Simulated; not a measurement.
BPH4SeS at 11 levels of theory: results, times and hardware

BPH4SeS has 8 atoms, and is taken here as neutral and with spin multiplicity 1. A run at the CCSD(T)/def2-TZVPP level (219 basis functions) finished in 76 s, on 4 threads of an Arm Neoverse V2. Every run below took under five minutes.

Neighbour distances include: P–Se 2.36 Å, B–Se 2.15 Å, P–S 2.09 Å, B–P 1.92 Å. Single points, run with an electronic-structure code. Each run used 4 threads of an Arm Neoverse V2.

Method      Basis                       Energy (hartree)  Correlation energy (hartree)  HOMO–LUMO gap (eV)  Dipole (D)  Wall time  Notes
LDA         def2-TZVPP (219 functions)  −3162.05865       –                             3.60                –           1.0 s
revPBE-D4   def2-TZVPP (219 functions)  −3168.09786       –                             3.70                –           2.2 s
B97M-V      def2-TZVPP (219 functions)  −3167.79664       –                             4.16                –           8.5 s
r²SCAN-D4   def2-TZVPP (219 functions)  −3168.33208       –                             4.02                2.04        4.3 s      also forces
HSE06-D4    def2-TZVPP (219 functions)  −3167.81783       –                             4.79                –           3.0 s
PBE0-D4     def2-TZVPP (219 functions)  −3167.83142       –                             5.56                –           2.6 s
r²SCAN0-D4  def2-TZVPP (219 functions)  −3168.31320       –                             5.77                –           4.7 s
PBE-QIDH    def2-TZVPP (219 functions)  −3167.32728       –                             –                   –           4.7 s      20 frozen orbitals
MP2         def2-QZVPP (406 functions)  −3166.29820       −1.06367                      –                   –           15 s       20 frozen orbitals
RPA@PBE     def2-TZVPP (219 functions)  −3166.30715       −1.20173                      –                   –           3.3 s      20 frozen orbitals
CCSD(T)     def2-TZVPP (219 functions)  −3165.96969       −0.80453                      –                   –           76 s       20 frozen orbitals

On like hardware and at like settings, PBE-QIDH/def2-TZVPP took about 4.7 times as long as LDA/def2-TZVPP, RPA@PBE/def2-TZVPP about 3.3 times and CCSD(T)/def2-TZVPP about 76 times. No ratio to LDA/def2-TZVPP is drawn for r²SCAN-D4/def2-TZVPP or MP2/def2-QZVPP, since the runs differ in settings.

Each time is the wall time of a single run on a host shared with other jobs, which makes it rough. The times of the program are those of a development build of December 2026. Unless noted, its times include a search for a lower state from other starts. The results hold for the settings shown, and need not be converged.
